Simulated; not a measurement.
# Timings for B2SiH5OF: PBE, CCSD(T) and more

B2SiH5OF (SMILES OBB(F)[SiH3]) has 10 atoms, and is taken here as neutral and with spin multiplicity 1. A run at the CCSD(T)/def2-TZVPP level (236 basis functions) took 86 s, on 4 threads of an Arm Neoverse V2. Every run below took under five minutes.

Neighbour distances include: B–Si 2.05 Å, B–F 1.33 Å, B–O 1.35 Å, B–B 1.71 Å. Single points, run with an electronic-structure code. Each run used 4 threads of an Arm Neoverse V2.

| Method | Basis | Energy (hartree) | Correlation energy (hartree) | HOMO–LUMO gap (eV) | Dipole (D) | Wall time | Notes |
| --- | --- | --- | --- | --- | --- | --- | --- |
| PBE-D4 | def2-TZVPP (236 functions) | −517.01655 | – | 3.31 | 2.16 | 1.8 s | also forces |
| r²SCAN-D4 | def2-TZVPP (236 functions) | −517.28553 | – | 3.82 | 2.18 | 3.2 s | also forces |
| B3LYP-D4 | def2-TZVPP (236 functions) | −517.47574 | – | 5.18 | 2.20 | 3.0 s | also forces |
| PBE0-D4 | def2-TZVPP (236 functions) | −517.05883 | – | 5.56 | – | 1.9 s |  |
| ωB97X-V | def2-TZVPP (236 functions) | −517.31230 | – | 10.12 | – | 5.5 s |  |
| B2PLYP | def2-TZVPP (236 functions) | −517.15258 | – | – | – | 3.6 s | 9 frozen orbitals |
| MP2 | def2-QZVPP (448 functions) | −516.57481 | −0.86778 | – | – | 14 s | 9 frozen orbitals |
| CCSD(T) | def2-TZVPP (236 functions) | −516.56335 | −0.87558 | – | – | 86 s | 9 frozen orbitals |

On like hardware and at like settings, r²SCAN-D4/def2-TZVPP took about 1.8 times as long as PBE-D4/def2-TZVPP, and B3LYP-D4/def2-TZVPP about 1.7 times. No ratio to PBE-D4/def2-TZVPP is drawn for the other higher levels, since the runs differ in settings.

The CCSD(T)/def2-TZVPP run was launched with `dft run in.yaml --threads 4 --pin off --events-out ev --progress --plain --max-ram 10444MiB`.

Each time is the wall time of a single run on a host shared with other jobs, which makes it rough. The program was a development build of December 2026, and later builds may differ in speed. Unless noted, its times include a search for a lower state from other starts. Results belong to these settings; their convergence is not shown here.
